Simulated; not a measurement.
# C2H5AlO at 2 levels of theory: results, times and hardware

C2H5AlO (SMILES C=[CH][AlH][OH]) has 9 atoms, and is taken here as neutral and with spin multiplicity 3, which need not be its ground state. A run at the r²SCAN50/6-31G level (50 basis functions) finished in 8.5 s, on 2 threads of an AMD EPYC. Every run below took under ten seconds.

Neighbour distances include: Al–O 1.70 Å, Al–C 1.93 Å, C–C 1.34 Å, Al–H 1.59 Å. Single point with forces, run with an electronic-structure code. Settings: 6-31G (50 functions); unrestricted; no search from other starts. r²SCAN50 took 8.5 s on 2 threads of an AMD EPYC. Result: energy −396.51095 hartree, dipole 0.78 D.

Another geometry was used too. Neighbour distances include: Al–O 1.64 Å, Al–C 1.98 Å, C–C 1.33 Å, Al–H 1.53 Å. Single point, computed with an electronic-structure code. Settings: def2-SVP (85 functions); unrestricted; no search from other starts. r²SCAN-D4 took 1.9 s on 2 threads of an Arm Neoverse V2. Result: energy −396.43212 hartree.

The r²SCAN50/6-31G run was launched with `dft run in.yaml --threads 2 --pin off --events-out ev --progress --plain --max-ram 4352MiB`.

Times are wall-clock times, each measured once on a host shared with other jobs, which makes it rough. The times of the program are those of a development build of December 2026. Results belong to these settings; their convergence is not shown here.
